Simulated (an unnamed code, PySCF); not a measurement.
# CH10N2OSi2: results and run times by method

CH10N2OSi2 (SMILES CO[SiH](N)N[SiH3]) has 16 atoms, and is taken here as neutral and with spin multiplicity 1. A run at the CCSD(T)/def2-SVP level (142 basis functions) took 13 s in the unnamed code, on 2 threads of an Intel Xeon 6975P-C (Granite Rapids).

Neighbour distances include: Si–O 1.67 Å, Si–N 1.71 to 1.75 Å, C–O 1.41 Å, Si–H 1.49 to 1.50 Å. Single points, run with the unnamed code. Each one ran with 2 threads of an Intel Xeon 6975P-C (Granite Rapids).

| Method | Basis | Energy (hartree) | Correlation energy (hartree) | Wall time | Notes |
| --- | --- | --- | --- | --- | --- |
| MP2 | def2-TZVPP (348 functions) | −806.66157 | −1.08647 | 8.7 s | 14 frozen orbitals |
| CCSD(T) | def2-SVP (142 functions) | −806.04006 | −0.95485 | 13 s | 14 frozen orbitals |

No ratio is drawn from the two times, since the runs differ in settings.

Another geometry was used too. Neighbour distances include: Si–O 1.63 Å, Si–N 1.72 to 1.73 Å, C–O 1.40 Å, Si–H 1.46 to 1.47 Å. NMR calculation with field gradients, computed with PySCF 2.14.0 (with in-house routines). Settings: pcSseg-1 (166 functions); density fitting; PBE0. Result: mean C shielding 136.7 ppm, mean H shielding 28.53 ppm, HOMO–LUMO gap 7.93 eV.

Another geometry was used too. Neighbour distances include: Si–O 1.62 Å, Si–N 1.73 Å, C–O 1.39 Å, Si–H 1.46 to 1.47 Å. Single point, computed with the unnamed code. Settings: def2-SVP (142 functions); no search from other starts. r²SCAN-D4 took 2.0 s on 4 threads of an Arm Neoverse V1. Result: energy −807.40622 hartree.

The CCSD(T)/def2-SVP run was launched with `dft run input.yaml --threads 2 --pin off --max-ram 5220MiB --events-out events.jsonl --progress --plain --runs-dir runs`.

Times are wall-clock times, each measured once on a host shared with other jobs, which makes it rough. The times of the unnamed code are those of a development build of December 2026. Unless noted, its times include a search for a lower state from other starts. The results hold for the settings shown, and need not be converged.
